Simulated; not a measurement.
# The cost of calculations on C2HF3S

C2HF3S (SMILES FC(=S)C(F)F) has 7 atoms, and is taken here as neutral and with spin multiplicity 1. A run at the MP2/def2-TZVPP level (211 basis functions) needed 11 s, on 1 thread of an Intel Xeon at 2.7 GHz. Every run below took under a minute.

Neighbour distances: C–S 1.60 Å, C–F 1.32 to 1.35 Å, C–C 1.52 Å, C–H 1.11 Å. Single points, computed with an electronic-structure code. Each run used 1 thread of an Intel Xeon at 2.7 GHz.

| Method | Basis | Energy (hartree) | Correlation energy (hartree) | HOMO–LUMO gap (eV) | Dipole (D) | Wall time | Notes |
| --- | --- | --- | --- | --- | --- | --- | --- |
| PBE0 | def2-TZVPD (249 functions) | −774.16864 | – | 4.92 | 1.40 | 15 s | also forces |
| MP2 | def2-TZVPP (211 functions) | −773.52618 | −1.22496 | – | – | 11 s | 10 frozen orbitals |
| CCSD(T) | def2-SVP (93 functions) | −772.68616 | −0.98932 | – | – | 16 s | 10 frozen orbitals |

No ratio to PBE0/def2-TZVPD is drawn for MP2/def2-TZVPP or CCSD(T)/def2-SVP, since the runs differ in settings.

Another geometry was used too. Neighbour distances: C–S 1.60 Å, C–F 1.34 to 1.35 Å, C–C 1.52 Å, C–H 1.10 Å. Single point, run with an electronic-structure code. Settings: def2-SVP (93 functions); no search from other starts. r²SCAN-D4 took 2.0 s on 1 thread of an Intel Xeon at 2.7 GHz. Result: energy −773.89064 hartree, HOMO–LUMO gap 3.00 eV.

The MP2/def2-TZVPP run was launched with `dft run input.yaml --threads 1 --pin off --max-ram 2610MiB --events-out events.jsonl --progress --plain --runs-dir runs`.

Each time is the wall time of a single run on a host shared with other jobs, which makes it rough. The times of the program are those of a development build of December 2026. Unless noted, its times include a search for a lower state from other starts. Results belong to these settings; their convergence is not shown here.
